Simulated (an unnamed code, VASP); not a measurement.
# BaTl2I4: PBEsol and r²SCAN

The system is a crystal of composition BaTl2I4. A relaxation of cell and atoms at the r²SCAN+rVV10 level (7 atoms, 6×6×6 k mesh) finished in 2.9 min in the unnamed code, on 4 threads of an Arm Neoverse V1.

Starting cell: 7 atoms, space group R-3m, edges of 12.029 Å, angles of 27.9°, 48.12 Å³ per atom. Relaxation of cell and atoms, run with the unnamed code. Settings: plane waves to 500 eV with PAW; a 6×6×6 k mesh; no spin polarisation. r²SCAN+rVV10 took 2.9 min on 4 threads of an Arm Neoverse V1. Result: relaxed volume 49.46 Å³/atom, gap 3.32 eV.

The cell is the same as at the start above. Single point with forces and stress, computed with VASP 6.6.1. Settings: plane waves to 500 eV with PAW (Ba_sv, I, Tl_d); a 6×6×6 k mesh; no spin polarisation; PBEsol. Result: gap 3.08 eV, pressure 0.1 GPa, largest force 0.027 eV/Å.

The r²SCAN+rVV10 run was launched with `dft run input.yaml --threads 4 --pin off --max-ram 4608MiB --backend cpu --events-out ev --progress --plain --runs-dir out`.

Times are wall-clock times, each measured once on a host shared with other jobs, which makes it rough. The unnamed code was a development build of December 2026, and later builds may differ in speed. Gaps are read on the k mesh, which can miss the band edges. Results belong to these settings; their convergence is not shown here.
